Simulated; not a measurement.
# Timings for B2SiNH3: HF and r²SCAN

B2SiNH3 (SMILES B[N+]1=[Si]=[BH-]1) has 7 atoms, and is taken here as neutral and with spin multiplicity 1. A run at the r²SCAN-D4/def2-SVP level (75 basis functions) finished in 2.0 s, on 1 thread of an Arm Neoverse V1.

Neighbour distances: Si–N 1.87 Å, B–Si 1.91 Å, B–N 1.38 Å, B–H 1.17 to 1.18 Å. Single points, run with an electronic-structure code. Hardware for each run: 1 thread of an Arm Neoverse V1.
- r²SCAN-D4 (def2-SVP, 75 functions; no search from other starts): 2.0 s; energy −395.45600 hartree
- HF (STO-3G, 27 functions): 0.14 s; energy −389.81862 hartree

No cost ratio is given, since the runs differ in settings.

The r²SCAN-D4/def2-SVP run was launched with `dft run input.yaml --threads 1 --pin off --max-ram 2610MiB --events-out events.jsonl --progress --plain --runs-dir runs`.

Each time is the wall time of a single run on a shared host, where other jobs can slow it. The times of the program are those of a development build of December 2026. Unless noted, its times include a search for a lower state from other starts. Results belong to these settings; their convergence is not shown here.
